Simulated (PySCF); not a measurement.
# Timings for C3H5O3S: r²SCAN, HSE06 and more

C3H5O3S (SMILES O=S1(=O)[CH]CCO1) has 12 atoms, and is taken here as neutral and with spin multiplicity 2. A run at the HSE06/cc-pVDZ level (127 basis functions) needed 34 s in PySCF, on 1 thread of an Arm Neoverse N1.

Neighbour distances include: S–O 1.44 to 1.64 Å, C–S 1.74 Å, C–O 1.42 Å, C–C 1.48 to 1.54 Å. Single points, run with PySCF 2.14.0 (with in-house routines). Settings: unrestricted; density fitting. Each one ran with 1 thread of an Arm Neoverse N1.

| Method | Basis | Energy (hartree) | Dipole (D) | Wall time |
| --- | --- | --- | --- | --- |
| r²SCAN-D3(BJ) | def2-SV(P) (112 functions) | −740.46199 | 5.36 | 37 s |
| HSE06 | cc-pVDZ (127 functions) | −740.60055 | 5.36 | 34 s |
| M06-2X | def2-TZVP (253 functions) | −741.09845 | 5.82 | 2.0 min |

No ratio to r²SCAN-D3(BJ)/def2-SV(P) is drawn for HSE06/cc-pVDZ or M06-2X/def2-TZVP, since the runs differ in settings.

Times are wall-clock times, each measured once on a shared host, where other jobs can slow it. Results belong to these settings; their convergence is not shown here.
